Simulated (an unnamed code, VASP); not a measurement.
# What PBE and HSE06 cost for HgIn2S4

The system is a crystal of composition HgIn2S4. A run at the HSE06 level (7 atoms, 2×2×2 k mesh) took 8.4 min in VASP, with 1 MPI rank on an AMD EPYC 7R13 (Zen 3).

Starting cell: 7 atoms, space group I-4, edges of 5.663, 5.663 and 6.612 Å, angles of 64.6°, 64.6° and 90°, 24.10 Å³ per atom. Relaxation of cell and atoms, computed with the unnamed code. Settings: plane waves to 420 eV with PAW; a 4×4×4 k mesh; no spin polarisation; PBE. Result: relaxed volume 27.20 Å³/atom, gap 1.13 eV.

Another cell: 7 atoms, space group I-4, edges of 5.535, 5.535 and 6.887 Å, angles of 66.3°, 66.3° and 90°, 24.80 Å³ per atom. Single point with forces and stress, computed with VASP 6.6.1. Settings: plane waves to 400 eV with PAW (Hg, In_d, S); a 2×2×2 k mesh; no spin polarisation. HSE06 took 8.4 min with 1 MPI rank on an AMD EPYC 7R13 (Zen 3). Result: gap 2.05 eV, pressure 1.6 GPa, largest force 0.612 eV/Å.

The forces show that the atoms are well away from equilibrium. The time of HSE06 includes a first step with PBE, which took 18 s.

Each step of the HSE06 run was launched with `mpirun -np 1 vasp_std > vasp.out`.

Times are wall-clock times, each measured once on a shared host, where other jobs can slow it. Gaps are read on the k mesh, which can miss the band edges. The results hold for the settings shown, and need not be converged.
